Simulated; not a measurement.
Timings for C5H12O2S: LDA, CCSD(T) and more

C5H12O2S (SMILES CCCCS(C)(=O)=O) has 20 atoms, and is taken here as neutral and with spin multiplicity 1. A run at the CCSD(T)/def2-TZVPP level (427 basis functions) finished in 24 s, on one NVIDIA H100 GPU and 2 threads of an AMD EPYC 7R13 (Zen 3).

Neighbour distances: S–O 1.44 Å, C–S 1.77 to 1.78 Å, C–C 1.52 Å, C–H 1.09 to 1.10 Å. Single points, run with an electronic-structure code. Each run used one NVIDIA H100 GPU and 2 threads of an AMD EPYC 7R13 (Zen 3).

Method      Basis                       Energy (hartree)  Correlation energy (hartree)  HOMO–LUMO gap (eV)  Dipole (D)  Wall time  Notes
LDA         def2-TZVPP (427 functions)  −742.24950        –                             6.54                –           3.3 s
revPBE-D4   def2-TZVPP (427 functions)  −746.41819        –                             6.61                –           3.6 s
B97M-V      def2-TZVPP (427 functions)  −746.40982        –                             7.17                –           6.0 s
r²SCAN-D4   def2-TZVPP (427 functions)  −746.33500        –                             7.42                3.98        4.0 s      also forces
HSE06-D4    def2-TZVPP (427 functions)  −745.99416        –                             8.06                –           4.5 s
PBE0-D4     def2-TZVPP (427 functions)  −746.02171        –                             8.84                –           3.7 s
r²SCANh-D4  def2-TZVPP (427 functions)  −746.31572        –                             8.24                –           4.7 s
PBE-QIDH    def2-TZVPP (427 functions)  −745.87801        –                             –                   –           3.9 s      12 frozen orbitals
MP2         def2-QZVPP (829 functions)  −745.39751        −1.65521                      –                   –           11 s       12 frozen orbitals
RPA@PBE     def2-TZVPP (427 functions)  −746.10667        −2.49347                      –                   –           5.0 s      12 frozen orbitals
CCSD(T)     def2-TZVPP (427 functions)  −745.37871        −1.66638                      –                   –           24 s       12 frozen orbitals

No ratio to LDA/def2-TZVPP is drawn for the higher levels, because of different settings or a GPU on a shared host.

The CCSD(T)/def2-TZVPP run was launched with:
    dft run in.yaml --threads 2 --pin off --events-out ev --progress --plain --max-ram 22528MiB --backend cuda --devices 0, --max-vram 18GiB

Times are wall-clock times, each measured once on a shared host, where other jobs can slow it. Other jobs may have used the GPU too. The times of the program are those of a development build of December 2026. Unless noted, its times include a search for a lower state from other starts. The results hold for the settings shown, and need not be converged.
